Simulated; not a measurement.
# C3H10GeSi: results and run times by method

C3H10GeSi (SMILES C=C[SiH2][GeH2][CH3]) has 15 atoms, and is taken here as neutral and with spin multiplicity 1. A run at the CCSD(T)/def2-SVP level (142 basis functions) finished in 97 s, on 2 threads of an AMD EPYC (Zen 3). Every run below took under five minutes.

Neighbour distances include: Ge–Si 2.40 Å, Ge–C 1.98 Å, Si–C 1.88 Å, C–C 1.35 Å. Single points, computed with an electronic-structure code. Hardware for each run: 2 threads of an AMD EPYC (Zen 3).
- MP2 (def2-TZVPP, 323 functions; 17 frozen orbitals): 51 s; energy −2484.65617 hartree, correlation energy −0.89460 hartree
- CCSD(T) (def2-SVP, 142 functions; 17 frozen orbitals): 97 s; energy −2484.10617 hartree, correlation energy −0.84148 hartree

No cost ratio is given, since the runs differ in settings.

Another geometry was used too. Neighbour distances include: Ge–Si 2.35 Å, Ge–C 1.98 Å, Si–C 1.88 Å, C–C 1.32 Å. Single point, run with an electronic-structure code. Settings: def2-SVP (142 functions); no search from other starts. r²SCAN-D4 took 6.0 s on 2 threads of an AMD EPYC (Zen 3). Result: energy −2486.25746 hartree, HOMO–LUMO gap 5.56 eV.

The CCSD(T)/def2-SVP run was launched with `dft run input.yaml --threads 2 --pin off --max-ram 5220MiB --events-out events.jsonl --progress --plain --runs-dir runs`.

Each time is the wall time of a single run on a shared host, where other jobs can slow it. The times of the program are those of a development build of December 2026. Unless noted, its times include a search for a lower state from other starts. Results belong to these settings; their convergence is not shown here.
